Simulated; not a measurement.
# The cost of calculations on NbS3

NbS3 has 4 atoms, and is taken here as neutral and with spin multiplicity 2. A run at the PBE0-D4/def2-TZVPD level (178 basis functions) finished in 6.0 s, on 4 threads of an Arm Neoverse V2, building on an earlier run. Every run below took under ten seconds.

Neighbour distances: Nb–S 2.22 Å. Single points, run with an electronic-structure code. Settings: def2-TZVPD (178 functions); unrestricted; no search from other starts; core potential; started from an earlier run. Each one ran with 4 threads of an Arm Neoverse V2.

| Method | Energy (hartree) | Wall time |
| --- | --- | --- |
| PBE-D4 | −1251.22962 | 3.4 s |
| r²SCAN-D4 | −1251.64977 | 9.0 s |
| PBE0-D4 | −1251.25840 | 6.0 s |

No ratio to PBE-D4 is drawn for r²SCAN-D4 or PBE0-D4, because of a start from an earlier run.

The PBE0-D4 run was launched with `dft run in.yaml --threads 4 --pin off --events-out ev --progress --plain --max-ram 3916MiB`.

Times are wall-clock times, each measured once on a shared host, where other jobs can slow it. The times of the program are those of a development build of December 2026. Results belong to these settings; their convergence is not shown here.
